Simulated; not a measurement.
# The cost of calculations on CH5AlBe

CH5AlBe has 8 atoms, and is taken here as neutral and with spin multiplicity 1. A run at the r²SCAN-D4/def2-SVP level (66 basis functions) finished in 0.93 s, on 2 threads of an Intel Xeon Platinum 8259CL (Cascade Lake).

Neighbour distances include: Al–C 2.40 Å, Be–Al 2.20 Å, Be–C 1.82 Å, Al–H 1.61 Å. Single points, run with an electronic-structure code. Each one ran with 2 threads of an Intel Xeon Platinum 8259CL (Cascade Lake).

| Method | Basis | Energy (hartree) | Wall time | Notes |
| --- | --- | --- | --- | --- |
| r²SCAN-D4 | def2-SVP (66 functions) | −298.02243 | 0.93 s | no search from other starts |
| HF | STO-3G (24 functions) | −293.70452 | 0.12 s |  |

No cost ratio is given, since the runs differ in settings.

The r²SCAN-D4/def2-SVP run was launched with `dft run input.yaml --threads 2 --pin off --max-ram 4350MiB --events-out events.jsonl --progress --plain --runs-dir runs`.

Times are wall-clock times, each measured once on a shared host, where other jobs can slow it. The program was a development build of December 2026, and later builds may differ in speed. Unless noted, its times include a search for a lower state from other starts. The results hold for the settings shown, and need not be converged.
